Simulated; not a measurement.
How long does CCSDT(Q) take for C2Ge?

C2Ge has 3 atoms, and is taken here with a charge of +1 and with spin multiplicity 2. A run at the CCSDT(Q)/cc-pVTZ level (103 basis functions) finished in 71 s, on one NVIDIA H100 GPU and 2 threads of an AMD EPYC 7R13 (Zen 3).

Neighbour distances: Ge–C 1.80 to 2.30 Å, C–C 1.28 Å. Single points, run with an electronic-structure code. Settings: cc-pVTZ (103 functions); unrestricted.

Method    Energy (hartree)  Correlation energy (hartree)  Wall time  Hardware                                            Notes
LDA       −2148.89715       –                             16 s       1 × NVIDIA H100 + 2 threads, AMD EPYC 7R13 (Zen 3)
PBE       −2152.36047       –                             9.5 s      1 × NVIDIA H100 + 2 threads, AMD EPYC 7R13 (Zen 3)
r²SCAN    −2152.70868       –                             9.5 s      1 × NVIDIA H100 + 2 threads, AMD EPYC 7R13 (Zen 3)
HF        −2150.70714       –                             9.5 s      1 thread, AMD EPYC 7R13 (Zen 3)
B3LYP     −2152.81205       –                             9.5 s      1 × NVIDIA H100 + 2 threads, AMD EPYC 7R13 (Zen 3)
PBE0      −2152.40507       –                             11 s       1 × NVIDIA H100 + 2 threads, AMD EPYC 7R13 (Zen 3)
ωB97M-V   −2152.63074       –                             25 s       1 × NVIDIA H100 + 2 threads, AMD EPYC 7R13 (Zen 3)
B2PLYP    −2152.29648       –                             19 s       1 × NVIDIA H100 + 2 threads, AMD EPYC 7R13 (Zen 3)  16 frozen orbitals
RPA@PBE   −2151.22244       −0.57249                      20 s       1 × NVIDIA H100 + 2 threads, AMD EPYC 7R13 (Zen 3)  16 frozen orbitals
CCSD(T)   −2151.06966       −0.36250                      26 s       1 × NVIDIA H100 + 2 threads, AMD EPYC 7R13 (Zen 3)  16 frozen orbitals
CCSDT(Q)  −2151.07532       −0.36816                      71 s       1 × NVIDIA H100 + 2 threads, AMD EPYC 7R13 (Zen 3)  16 frozen orbitals

No ratio to PBE is drawn for the higher levels, because of searches for a lower state. ⟨S²⟩ of the unrestricted determinant reaches 1.21, against 0.75 for a pure spin state. CCSDT(Q) lies 5.66 millihartree below CCSD(T). The T1 diagnostic reaches 0.091, so coupled cluster is less dependable here than usual.

The CCSDT(Q) run was launched with:
    dft run in.yaml --threads 2 --pin off --events-out ev --progress --plain --max-ram 24576MiB --backend cuda --devices 0, --max-vram 18GiB

Times are wall-clock times, each measured once on a shared host, where other jobs can slow it. Other jobs may have used the GPU too. The program was a development build of December 2026, and later builds may differ in speed. Unless noted, its times include a search for a lower state from other starts. Results belong to these settings; their convergence is not shown here.
